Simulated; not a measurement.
How long does r²SCAN take for C2BO2?

C2BO2 (SMILES [B]O[C]=C=O) has 5 atoms, and is taken here as neutral and with spin multiplicity 2. A run at the r²SCAN-D4/def2-SVP level (70 basis functions) needed 4.5 s, on 1 thread of an Arm Neoverse V1. Every run below took under ten seconds.

Neighbour distances: C–O 1.18 to 1.30 Å, B–O 1.21 Å, C–C 1.26 Å. Single points, computed with an electronic-structure code. Settings: unrestricted. Each one ran with 1 thread of an Arm Neoverse V1.

Method     Basis                    Energy (hartree)  Wall time  Notes
r²SCAN-D4  def2-SVP (70 functions)  −250.99570        4.5 s      no search from other starts
HF         STO-3G (25 functions)    −246.66275        0.64 s

No cost ratio is given, since the runs differ in settings. ⟨S²⟩ of the unrestricted determinant reaches 1.15, against 0.75 for a pure spin state.

The r²SCAN-D4/def2-SVP run was launched with:
    dft run input.yaml --threads 1 --pin off --max-ram 2610MiB --events-out events.jsonl --progress --plain --runs-dir runs

Each time is the wall time of a single run on a host shared with other jobs, which makes it rough. The times of the program are those of a development build of December 2026. Unless noted, its times include a search for a lower state from other starts. The results hold for the settings shown, and need not be converged.
